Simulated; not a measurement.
Timings for BaZnSe2: PBE, HSE06 and more

The system is a crystal of composition BaZnSe2. A run at the HSE06 level (4 atoms, 4×4×4 k mesh) needed 58 s, on 4 threads of an Arm Neoverse N1. Every run below took under a minute.

Cell: 4 atoms, space group R-3m, edges of 7.304 Å, angles of 33.7°, 26.72 Å³ per atom. Single points, computed with an electronic-structure code. Settings: no spin polarisation.

Method  Basis        k mesh  Gap (eV)  Pressure (GPa)  Largest force (eV/Å)  Wall time  Hardware                                                Notes
PBE     PAW, 420 eV  6×6×6   0.99      –               –                     52 s       4 threads, Intel Xeon Platinum 8488C (Sapphire Rapids)  also optical spectra
r²SCAN  PAW, 500 eV  6×6×6   1.54      –               –                     9.8 s      4 threads, Intel Xeon Platinum 8488C (Sapphire Rapids)  also bands on a path, fields on a grid and Wannier functions
HSE06   PAW, 420 eV  4×4×4   1.90      −0.1            0.032                 58 s       4 threads, Arm Neoverse N1                              also forces and stress

No ratio to PBE is drawn for r²SCAN or HSE06, since the runs differ in hardware or settings.

The HSE06 run was launched with:
    dft run input.yaml --threads 4 --pin off --max-ram 3686MiB --backend cpu --events-out ev --progress --plain --runs-dir out

Times are wall-clock times, each measured once on a shared host, where other jobs can slow it. The program was a development build of December 2026, and later builds may differ in speed. Gaps are read on the k mesh, which can miss the band edges. The results hold for the settings shown, and need not be converged.
